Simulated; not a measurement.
# What HF and r²SCAN cost for C2H5GaGe

C2H5GaGe has 9 atoms, and is taken here as neutral and with spin multiplicity 1. A run at the r²SCAN-D4/def2-SVP level (117 basis functions) took 2.6 s, on 2 threads of an Intel Xeon Platinum 8375C (Ice Lake). Every run below took under ten seconds.

Neighbour distances: Ge–C 1.80 Å, Ga–C 2.00 to 2.03 Å, Ga–H 1.60 Å, C–H 1.09 to 1.10 Å. Single points, run with an electronic-structure code. Hardware for each run: 2 threads of an Intel Xeon Platinum 8375C (Ice Lake).

| Method | Basis | Energy (hartree) | HOMO–LUMO gap (eV) | Wall time | Notes |
| --- | --- | --- | --- | --- | --- |
| r²SCAN-D4 | def2-SVP (117 functions) | −4080.39404 | 3.03 | 2.6 s | no search from other starts |
| HF | STO-3G (51 functions) | −4030.25439 | – | 0.99 s |  |

No ratio is drawn from the two times, since the runs differ in settings.

The r²SCAN-D4/def2-SVP run was launched with `dft run input.yaml --threads 2 --pin off --max-ram 4350MiB --events-out events.jsonl --progress --plain --runs-dir runs`.

Each time is the wall time of a single run on a shared host, where other jobs can slow it. The program was a development build of December 2026, and later builds may differ in speed. Unless noted, its times include a search for a lower state from other starts. The results hold for the settings shown, and need not be converged.
